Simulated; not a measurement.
# What r²SCAN and CCSD(T) cost for C2H7CuSi

C2H7CuSi (SMILES CC[SiH+][CuH-]) has 11 atoms, and is taken here as neutral and with spin multiplicity 1. A run at the CCSD(T)/def2-SVP level (112 basis functions) took 11 s, on 2 threads of an Intel Xeon 6975P-C (Granite Rapids).

Neighbour distances include: Cu–Si 2.23 Å, Si–C 1.89 Å, C–C 1.53 Å, Cu–H 1.53 Å. Single points, run with an electronic-structure code. Hardware for each run: 2 threads of an Intel Xeon 6975P-C (Granite Rapids).

| Method | Basis | Energy (hartree) | Correlation energy (hartree) | Wall time | Notes |
| --- | --- | --- | --- | --- | --- |
| MP2 | def2-TZVPP (266 functions) | −2009.00919 | −1.37958 | 5.4 s | 12 frozen orbitals |
| CCSD(T) | def2-SVP (112 functions) | −2008.05363 | −0.84422 | 11 s | 12 frozen orbitals |

No ratio is drawn from the two times, since the runs differ in settings.

Another geometry was used too. Neighbour distances include: Cu–Si 2.26 Å, Si–C 1.94 Å, C–C 1.53 Å, Cu–H 1.55 Å. Single point, run with an electronic-structure code. Settings: def2-SVP (112 functions); no search from other starts. r²SCAN-D4 took 1.4 s on 2 threads of an Intel Xeon 6975P-C (Granite Rapids). Result: energy −2009.89743 hartree, HOMO–LUMO gap 1.10 eV.

The CCSD(T)/def2-SVP run was launched with `dft run input.yaml --threads 2 --pin off --max-ram 4350MiB --events-out events.jsonl --progress --plain --runs-dir runs`.

Each time is the wall time of a single run on a host shared with other jobs, which makes it rough. The times of the program are those of a development build of December 2026. Unless noted, its times include a search for a lower state from other starts. Results belong to these settings; their convergence is not shown here.
